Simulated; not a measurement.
What LDA and RPA@PBE cost for C6H14Hg

C6H14Hg has 21 atoms, and is taken here as neutral and with spin multiplicity 1. A run at the RPA@PBE/def2-TZVP level (313 basis functions) needed 17 s, on 4 threads of an Arm Neoverse V1, building on an earlier run. Every run below took under a minute.

Neighbour distances: Hg–C 2.14 Å, C–C 1.53 Å, C–H 1.11 Å. Single points, computed with an electronic-structure code. Settings: def2-TZVP (313 functions); no search from other starts; core potential; started from an earlier run. Each one ran with 4 threads of an Arm Neoverse V1.

Method     Energy (hartree)  Correlation energy (hartree)  HOMO–LUMO gap (eV)  Wall time  Notes
LDA        −388.13475        –                             4.45                2.6 s
BLYP-D4    −390.47881        –                             4.34                5.5 s
r²SCAN-D4  −390.53770        –                             4.97                9.0 s
LC-ωPBE    −390.49708        –                             10.35               6.0 s
PBE0-D4    −390.33088        –                             6.14                8.5 s
MP2        −389.42670        −1.50433                      –                   8.5 s      6 frozen orbitals
RPA@PBE    −390.17874        −2.33357                      –                   17 s       6 frozen orbitals

No ratio to LDA is drawn for the higher levels, because of a start from an earlier run.

The RPA@PBE run was launched with:
    dft run in.yaml --threads 4 --pin off --events-out ev --progress --plain --max-ram 4787MiB

Each time is the wall time of a single run on a host shared with other jobs, which makes it rough. The times of the program are those of a development build of December 2026. Results belong to these settings; their convergence is not shown here.
